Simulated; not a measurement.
# CH6NSi: results and run times by method

CH6NSi has 9 atoms, and is taken here with a charge of −1 and with spin multiplicity 1. A run at the CCSD(T)/def2-TZVPPD level (224 basis functions) needed 77 s, on 2 threads of an Arm Neoverse V1. Every run below took under five minutes.

Neighbour distances: Si–N 1.82 Å, C–N 1.25 Å, Si–H 1.52 to 1.59 Å, C–H 1.11 Å. Single points, run with an electronic-structure code. Settings: def2-TZVPPD (224 functions). Each one ran with 2 threads of an Arm Neoverse V1.
- PBE-D4: 2.5 s; energy −385.69152 hartree
- r²SCAN-D4: 4.9 s; energy −385.87759 hartree
- B3LYP-D4: 4.0 s; energy −386.00624 hartree
- PBE0-D4: 3.4 s; energy −385.72406 hartree, HOMO–LUMO gap 4.47 eV
- ωB97M-V: 12 s; energy −385.88484 hartree
- CCSD(T) (7 frozen orbitals): 77 s; energy −385.31936 hartree, correlation energy −0.60371 hartree

With matching settings and hardware, r²SCAN-D4 took about 2.0 times as long as PBE-D4, ωB97M-V about 4.7 times and CCSD(T) about 31 times.

The CCSD(T) run was launched with `dft run in.yaml --threads 2 --pin off --events-out ev --progress --plain --max-ram 4352MiB`.

Each time is the wall time of a single run on a host shared with other jobs, which makes it rough. The times of the program are those of a development build of December 2026. Unless noted, its times include a search for a lower state from other starts. Results belong to these settings; their convergence is not shown here.
